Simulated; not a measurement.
# What PBE and RPA@PBE cost for Ag6Sb

Ag6Sb has 7 atoms, and is taken here with a charge of +1 and with spin multiplicity 1. A run at the RPA@PBE/def2-TZVP level (290 basis functions) needed 21 s, on 4 threads of an Intel Xeon 6975P-C (Granite Rapids), building on an earlier run. Every run below took under a minute.

Neighbour distances: Ag–Sb 2.68 to 2.75 Å, Ag–Ag 2.60 to 2.86 Å. Single points, computed with an electronic-structure code. Settings: def2-TZVP (290 functions); no search from other starts; core potential; started from an earlier run. Each one ran with 4 threads of an Intel Xeon 6975P-C (Granite Rapids).

| Method | Energy (hartree) | Correlation energy (hartree) | HOMO–LUMO gap (eV) | Wall time | Notes |
| --- | --- | --- | --- | --- | --- |
| LDA | −1120.35787 | – | 1.86 | 2.9 s |  |
| PBE-D4 | −1122.31606 | – | 1.85 | 6.5 s | also forces |
| r²SCAN-D4 | −1122.61587 | – | 2.05 | 8.0 s |  |
| HF | −1115.92029 | – | 6.57 | 10 s |  |
| PBE0-D4 | −1122.19743 | – | 3.15 | 12 s |  |
| ωB97X-V | −1121.98605 | – | 6.46 | 22 s |  |
| MP2 | −1119.21594 | −3.29565 | – | 13 s | 4 frozen orbitals |
| RPA@PBE | −1119.98990 | −4.22361 | – | 21 s | 4 frozen orbitals |

No ratio to PBE-D4 is drawn for the higher levels, since the runs differ in settings.

The RPA@PBE run was launched with `dft run in.yaml --threads 4 --pin off --events-out ev --progress --plain --max-ram 4787MiB`.

Each time is the wall time of a single run on a shared host, where other jobs can slow it. The program was a development build of December 2026, and later builds may differ in speed. Results belong to these settings; their convergence is not shown here.
